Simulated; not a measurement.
# What PBE and G₀W₀@PBE cost for LiAlSe2

The system is a crystal of composition LiAlSe2. A run at the G₀W₀@PBE level (4 atoms, 4×4×4 k mesh) finished in 6.9 min, on 2 threads of an Intel Xeon 6975P-C (Granite Rapids).

Cell: 4 atoms, space group R-3m, edges of 6.717 Å, angles of 31.9°, 18.78 Å³ per atom. Single points, run with an electronic-structure code. Settings: no spin polarisation.

| Method | Basis | k mesh | Gap (eV) | Pressure (GPa) | Largest force (eV/Å) | Wall time | Hardware | Notes |
| --- | --- | --- | --- | --- | --- | --- | --- | --- |
| PBE | PAW, 420 eV | 8×8×8 | 1.52 | 1.2 | 0.148 | 6.4 s | 2 threads, Intel Xeon Platinum 8375C (Ice Lake) | also forces, stress and bands on a path |
| r²SCAN | PAW, 500 eV | 6×6×6 | 2.06 | 0.0 | 0.006 | 5.5 s | 4 threads, Arm Neoverse N1 | also forces, stress and fields on a grid |
| HSE06 | PAW, 420 eV | 4×4×4 | 2.41 | −0.4 | 0.112 | 25 s | 4 threads, Arm Neoverse N1 | also forces and stress |
| HSE06 | PAW, 420 eV | 6×6×6 | 2.33 | −0.6 | 0.068 | 6.0 min | 2 threads, Intel Xeon Platinum 8375C (Ice Lake) | also forces, stress, bands on a path and fields on a grid |
| PBE0 | PAW, 420 eV | 6×6×6 | 3.02 | −0.7 | 0.070 | 5.0 min | 2 threads, Intel Xeon Platinum 8375C (Ice Lake) | also forces, stress and bands on a path |
| G₀W₀@HSE06 | PAW, 420 eV | 4×4×4 | 3.00 | – | – | 3.1 min | 2 threads, Intel Xeon 6975P-C (Granite Rapids) | 282 empty bands; screening to 140 eV; contour deformation |
| G₀W₀@LDA | PAW, 420 eV | 4×4×4 | 2.56 | – | – | 92 s | 2 threads, Intel Xeon 6975P-C (Granite Rapids) | 282 empty bands; screening to 140 eV; contour deformation |
| G₀W₀@PBE | PAW, 420 eV | 4×4×4 | 2.71 | – | – | 6.9 min | 2 threads, Intel Xeon 6975P-C (Granite Rapids) | 519 empty bands; screening to 210 eV; contour deformation |

No ratio to PBE is drawn for the higher levels, since the runs differ in hardware or settings. The 3.00 eV of G₀W₀@HSE06 is a quasiparticle gap; its starting point has 2.41 eV.

Starting cell: 4 atoms, space group R-3m, edges of 6.756 Å, angles of 31.9°, 19.08 Å³ per atom. Relaxations of cell and atoms, computed with an electronic-structure code. Settings: an 8×8×8 k mesh; no spin polarisation. Each one ran with 2 threads of an Intel Xeon Platinum 8375C (Ice Lake).

| Method | Basis | Relaxed volume (Å³/atom) | Gap (eV) | Wall time | Notes |
| --- | --- | --- | --- | --- | --- |
| LDA | PAW, 420 eV | 17.80 | 1.43 | 17 s | also fields on a grid |
| r²SCAN | PAW, 500 eV | 18.78 | 2.03 | 26 s |  |

No cost ratio is given, since the runs differ in settings.

The G₀W₀@PBE run was launched with `dft run input.yaml --threads 2 --pin off --max-ram 3686MiB --backend cpu --events-out ev --progress --plain --runs-dir out`.

Times are wall-clock times, each measured once on a shared host, where other jobs can slow it. The program was a development build of December 2026, and later builds may differ in speed. Gaps are read on the k mesh, which can miss the band edges. Results belong to these settings; their convergence is not shown here.
